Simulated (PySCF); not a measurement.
# C4H12BP: results and run times by method

C4H12BP (SMILES [BH3-][PH+](C)CC=C) has 18 atoms, and is taken here as neutral and with spin multiplicity 1. An NMR calculation at the PBE0/pcSseg-1 level (169 basis functions) finished in 19 s in PySCF, on 1 thread of an Arm Neoverse V1. Every run below took under a minute.

Neighbour distances include: C–P 1.82 to 1.84 Å, B–P 1.91 Å, C–C 1.33 to 1.49 Å, P–H 1.42 Å. NMR calculations, computed with PySCF 2.14.0 (with in-house routines). Settings: pcSseg-1 (169 functions); density fitting. Each run used 1 thread of an Arm Neoverse V1.
- B97-2: 17 s; mean C shielding 108.9 ppm, mean H shielding 28.70 ppm, HOMO–LUMO gap 6.95 eV
- PBE0 (continuum solvent, water): 19 s; mean C shielding 108.2 ppm, mean H shielding 28.54 ppm, HOMO–LUMO gap 7.38 eV

No ratio is drawn from the two times, since the runs differ in settings.

Times are wall-clock times, each measured once on a host shared with other jobs, which makes it rough. Results belong to these settings; their convergence is not shown here.
